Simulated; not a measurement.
# What PBEsol and HSE06 cost for Cd7ZnS8

The system is a crystal of composition Cd7ZnS8. A run at the HSE06 level (16 atoms, 2×3×3 k mesh) finished in 2.5 min, on 4 threads of an Intel Xeon Platinum 8259CL (Cascade Lake).

Cell: 16 atoms, space group P3m1, edges of 6.646, 8.159 and 8.159 Å, angles of 120°, 90° and 90°, 23.94 Å³ per atom. Single points with bands on a path, run with an electronic-structure code. Settings: no spin polarisation. Each one ran with 4 threads of an Intel Xeon Platinum 8259CL (Cascade Lake).

| Method | Basis | k mesh | Gap (eV) | Pressure (GPa) | Largest force (eV/Å) | Wall time | Notes |
| --- | --- | --- | --- | --- | --- | --- | --- |
| PBEsol | PAW, 420 eV | 2×3×3 | 1.16 | 0.0 | 0.007 | 8.4 s | also forces and stress |
| r²SCAN | PAW, 500 eV | 4×6×6 | 1.77 | 1.8 | 0.077 | 52 s | also forces and stress |
| HSE06 | PAW, 420 eV | 2×3×3 | 2.35 | – | – | 2.5 min |  |

No ratio to PBEsol is drawn for r²SCAN or HSE06, since the runs differ in settings. From PBEsol to HSE06 the gap goes from 1.16 to 2.35 eV.

The HSE06 run was launched with `dft run input.yaml --threads 4 --pin off --max-ram 10240MiB --backend cpu --events-out ev --progress --plain --runs-dir out`.

Times are wall-clock times, each measured once on a shared host, where other jobs can slow it. The times of the program are those of a development build of December 2026. Gaps are read on the k mesh, which can miss the band edges. Results belong to these settings; their convergence is not shown here.
